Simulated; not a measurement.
# What PBE and B2PLYP cost for CH3BrSSi

CH3BrSSi has 7 atoms, and is taken here with a charge of +1 and with spin multiplicity 2. A run at the B2PLYP/def2-TZVP level (171 basis functions) took 31 s, on 1 thread of an AMD EPYC 7R13 (Zen 3). Every run below took under five minutes.

Neighbour distances: Si–Br 2.28 Å, Si–S 2.13 Å, C–S 1.82 Å, C–H 1.10 Å. The geometry need not be a minimum. Single points, run with an electronic-structure code. Settings: def2-TZVP (171 functions); unrestricted. Each run used 1 thread of an AMD EPYC 7R13 (Zen 3).
- PBE: 13 s; energy −3300.75315 hartree
- r²SCAN: 25 s; energy −3301.41297 hartree
- B3LYP: 23 s; energy −3301.56844 hartree
- PBE0: 18 s; energy −3300.89616 hartree
- ωB97M-V: 1.8 min; energy −3301.29181 hartree
- B2PLYP (25 frozen orbitals): 31 s; energy −3300.79539 hartree

No ratio to PBE is drawn for the higher levels, because of searches for a lower state. A busy host probably lengthened these runs.

The B2PLYP run was launched with `dft run in.yaml --threads 1 --pin off --events-out ev --progress --plain --max-ram 5632MiB --backend cpu`.

Each time is the wall time of a single run on a shared host, where other jobs can slow it. The program was a development build of December 2026, and later builds may differ in speed. Unless noted, its times include a search for a lower state from other starts. The results hold for the settings shown, and need not be converged.
